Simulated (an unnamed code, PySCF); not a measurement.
# What CCSD(T) cost for C3H8OSi

C3H8OSi (SMILES C=C(C)O[SiH3]) has 13 atoms, and is taken here as neutral and with spin multiplicity 1. A run at the CCSD(T)/def2-TZVPP level (278 basis functions) took 2.1 min in the unnamed code, on 4 threads of an Intel Xeon Platinum 8488C (Sapphire Rapids).

Neighbour distances include: Si–O 1.65 Å, C–O 1.36 Å, C–C 1.33 to 1.49 Å, Si–H 1.48 to 1.49 Å. Single points, computed with the unnamed code. Each one ran with 4 threads of an Intel Xeon Platinum 8488C (Sapphire Rapids).

| Method | Basis | Energy (hartree) | Correlation energy (hartree) | HOMO–LUMO gap (eV) | Dipole (D) | Wall time | Notes |
| --- | --- | --- | --- | --- | --- | --- | --- |
| LDA | def2-TZVPP (278 functions) | −481.11171 | – | 4.78 | – | 1.7 s |  |
| BLYP-D4 | def2-TZVPP (278 functions) | −483.88283 | – | 4.88 | – | 2.6 s |  |
| B97M-V | def2-TZVPP (278 functions) | −483.85045 | – | 5.30 | – | 7.5 s |  |
| r²SCAN-D4 | def2-TZVPP (278 functions) | −483.80638 | – | 5.53 | 1.33 | 4.8 s | also forces |
| HSE06-D4 | def2-TZVPP (278 functions) | −483.57914 | – | 6.13 | – | 3.5 s |  |
| PBE0-D4 | def2-TZVPP (278 functions) | −483.59725 | – | 6.90 | – | 3.6 s |  |
| r²SCAN0-D4 | def2-TZVPP (278 functions) | −483.78103 | – | 7.33 | – | 4.7 s |  |
| PBE-QIDH | def2-TZVPP (278 functions) | −483.47803 | – | – | – | 6.0 s | 9 frozen orbitals |
| MP2 | def2-QZVPP (538 functions) | −483.09901 | −0.92011 | – | – | 23 s | 9 frozen orbitals |
| RPA@PBE | def2-TZVPP (278 functions) | −483.54512 | −1.44516 | – | – | 4.8 s | 9 frozen orbitals |
| CCSD(T) | def2-TZVPP (278 functions) | −483.10535 | −0.94498 | – | – | 2.1 min | 9 frozen orbitals |

On like hardware and at like settings, PBE-QIDH/def2-TZVPP took about 3.5 times as long as LDA/def2-TZVPP, RPA@PBE/def2-TZVPP about 2.8 times and CCSD(T)/def2-TZVPP about 73 times. No ratio to LDA/def2-TZVPP is drawn for r²SCAN-D4/def2-TZVPP or MP2/def2-QZVPP, since the runs differ in settings.

Another geometry was used too. Neighbour distances include: Si–O 1.68 Å, C–O 1.36 Å, C–C 1.34 to 1.49 Å, Si–H 1.49 Å. NMR calculations, run with PySCF 2.14.0 (with in-house routines). Settings: pcSseg-2 (299 functions); density fitting. Hardware for each run: 1 thread of an Arm Neoverse V1.

| Method | Mean C shielding (ppm) | Mean H shielding (ppm) | HOMO–LUMO gap (eV) |
| --- | --- | --- | --- |
| PBE | 84.0 | 27.55 | 4.84 |
| B3LYP | 82.6 | 27.85 | 6.38 |

The CCSD(T)/def2-TZVPP run was launched with `dft run in.yaml --threads 4 --pin off --events-out ev --progress --plain --max-ram 10444MiB`.

Times are wall-clock times, each measured once on a shared host, where other jobs can slow it. The times of the unnamed code are those of a development build of December 2026. Unless noted, its times include a search for a lower state from other starts. Results belong to these settings; their convergence is not shown here.
